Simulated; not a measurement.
# Cr3S4: results and run times by method

Cr3S4 has 7 atoms, and is taken here with a charge of −1 and with spin multiplicity 2. A run at the PBE0-D4/def2-SVP level (165 basis functions) took 24 s, on 4 threads of an Arm Neoverse V1, building on an earlier run. Every run below took under five minutes.

Neighbour distances: Cr–Cr 2.37 to 2.48 Å, Cr–S 2.15 to 2.37 Å. Single points, computed with an electronic-structure code. Settings: unrestricted. Each run used 4 threads of an Arm Neoverse V1.

| Method | Basis | Energy (hartree) | Wall time | Notes |
| --- | --- | --- | --- | --- |
| PBE-D4 | def2-SVP (165 functions) | −4724.31094 | 2.1 min | started from an earlier run |
| r²SCAN-D4 | def2-SVP (165 functions) | −4725.48373 | 61 s | no search from other starts; started from an earlier run |
| HF | STO-3G (90 functions) | −4669.81466 | 21 s | no search from other starts |
| CAM-B3LYP-D4 | def2-SVP (165 functions) | −4725.72413 | 25 s | no search from other starts; started from an earlier run |
| PBE0-D4 | def2-SVP (165 functions) | −4724.39956 | 24 s | no search from other starts; started from an earlier run |
| ωB97X-V | def2-SVP (165 functions) | −4724.85916 | 53 s | no search from other starts; started from an earlier run |

No ratio to PBE-D4/def2-SVP is drawn for the higher levels, since the runs differ in settings. The highest filled level lies above zero in at least one run, where the extra charge is then held only by the finite basis. ⟨S²⟩ of the unrestricted determinant reaches 4.97, against 0.75 for a pure spin state.

The PBE0-D4/def2-SVP run was launched with `dft run in.yaml --threads 4 --pin off --events-out ev --progress --plain --max-ram 4787MiB`.

Each time is the wall time of a single run on a shared host, where other jobs can slow it. The program was a development build of December 2026, and later builds may differ in speed. Unless noted, its times include a search for a lower state from other starts. The results hold for the settings shown, and need not be converged.
